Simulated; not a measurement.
# Sn16O32F: results and run times by method

The system is a supercell of composition Sn16O32F with a charge of −1 per cell. A run at the HSE06 level (49 atoms, 1×1×1 shifted k mesh) needed 33 s, on one NVIDIA H100 GPU and 4 threads of an AMD EPYC 7R13 (Zen 3). Every run below took under a minute.

Cell: 49 atoms, edges of 9.538, 9.538 and 6.424 Å, angles of 90°, 11.93 Å³ per atom. Single points with forces, populations and analysis of states, computed with an electronic-structure code. Settings: a 1×1×1 shifted k mesh; no spin polarisation; symmetry off. Each one ran with one NVIDIA H100 GPU and 4 threads of an AMD EPYC 7R13 (Zen 3).
- r²SCAN (plane waves to 500 eV with PAW): 16 s; gap 3.15 eV, largest force 0.213 eV/Å
- HSE06 (plane waves to 420 eV with PAW): 33 s; gap 4.29 eV, largest force 0.386 eV/Å

No cost ratio is given, since the runs differ in settings.

The HSE06 run was launched with `dft run in.yaml --threads 4 --pin off --max-ram 61750MiB --runs-dir r --events-out ev --progress --plain --backend cuda --devices 0, --max-vram 37GiB`.

Times are wall-clock times, each measured once on a shared host, where other jobs can slow it. Other jobs may have used the GPU too. The program was a development build of December 2026, and later builds may differ in speed. Gaps lie between the cell's highest filled and lowest empty level on the k mesh. The 1×1×1 mesh is coarse, and a denser one would cost more. Results belong to these settings; their convergence is not shown here.
